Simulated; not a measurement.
What r²SCAN and CCSD(T) cost for CH6AsB

CH6AsB has 9 atoms, and is taken here with a charge of +1 and with spin multiplicity 2. A run at the CCSD(T)/def2-SVP level (90 basis functions) needed 14 s, on 2 threads of an Intel Xeon Platinum 8259CL (Cascade Lake). Every run below took under a minute.

Neighbour distances include: C–As 1.91 Å, B–As 2.00 Å, As–H 1.50 Å, C–H 1.10 Å. Single points, run with an electronic-structure code. Settings: unrestricted. Each one ran with 2 threads of an Intel Xeon Platinum 8259CL (Cascade Lake).

Method   Basis                       Energy (hartree)  Correlation energy (hartree)  Wall time  Notes
PBE0     def2-TZVPD (182 functions)  −2301.75958       –                             7.5 s      also forces
MP2      def2-TZVPP (194 functions)  −2300.48927       −0.51754                      4.8 s      11 frozen orbitals
CCSD(T)  def2-SVP (90 functions)     −2300.10943       −0.49164                      14 s       11 frozen orbitals

No ratio to PBE0/def2-TZVPD is drawn for MP2/def2-TZVPP or CCSD(T)/def2-SVP, since the runs differ in settings.

Another geometry was used too. Neighbour distances include: C–As 1.95 Å, B–As 1.97 Å, As–H 1.49 Å, C–H 1.09 to 1.10 Å. Single point, run with an electronic-structure code. Settings: def2-SVP (90 functions); unrestricted; no search from other starts. r²SCAN-D4 took 2.2 s on 2 threads of an Intel Xeon Platinum 8259CL (Cascade Lake). Result: energy −2301.71477 hartree.

The CCSD(T)/def2-SVP run was launched with:
    dft run input.yaml --threads 2 --pin off --max-ram 4350MiB --events-out events.jsonl --progress --plain --runs-dir runs

Each time is the wall time of a single run on a host shared with other jobs, which makes it rough. The times of the program are those of a development build of December 2026. Unless noted, its times include a search for a lower state from other starts. Results belong to these settings; their convergence is not shown here.
